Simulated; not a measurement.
# How long does CCSD(T) take for C5H3ClO3?

C5H3ClO3 (SMILES O=C(O)c1ccc(Cl)o1) has 12 atoms, and is taken here as neutral and with spin multiplicity 1. A run at the CCSD(T)/def2-SVP level (145 basis functions) took 41 s, on 4 threads of an Arm Neoverse V1. Every run below took under a minute.

Neighbour distances include: C–Cl 1.70 Å, C–O 1.21 to 1.37 Å, C–C 1.37 to 1.47 Å, O–H 0.97 Å. Single points, computed with an electronic-structure code. Each one ran with 4 threads of an Arm Neoverse V1.

| Method | Basis | Energy (hartree) | Correlation energy (hartree) | Wall time | Notes |
| --- | --- | --- | --- | --- | --- |
| MP2 | def2-TZVPP (332 functions) | −876.99428 | −1.65773 | 11 s | 13 frozen orbitals |
| CCSD(T) | def2-SVP (145 functions) | −876.09155 | −1.40176 | 41 s | 13 frozen orbitals |

No cost ratio is given, since the runs differ in settings.

Another geometry was used too. Neighbour distances include: C–Cl 1.69 Å, C–O 1.20 to 1.36 Å, C–C 1.37 to 1.46 Å, O–H 0.97 Å. Single point, computed with an electronic-structure code. Settings: def2-SVP (145 functions); no search from other starts. r²SCAN-D4 took 2.0 s on 4 threads of an Arm Neoverse V1. Result: energy −877.50438 hartree.

The CCSD(T)/def2-SVP run was launched with `dft run input.yaml --threads 4 --pin off --max-ram 7830MiB --events-out events.jsonl --progress --plain --runs-dir runs`.

Each time is the wall time of a single run on a host shared with other jobs, which makes it rough. The times of the program are those of a development build of December 2026. Unless noted, its times include a search for a lower state from other starts. The results hold for the settings shown, and need not be converged.
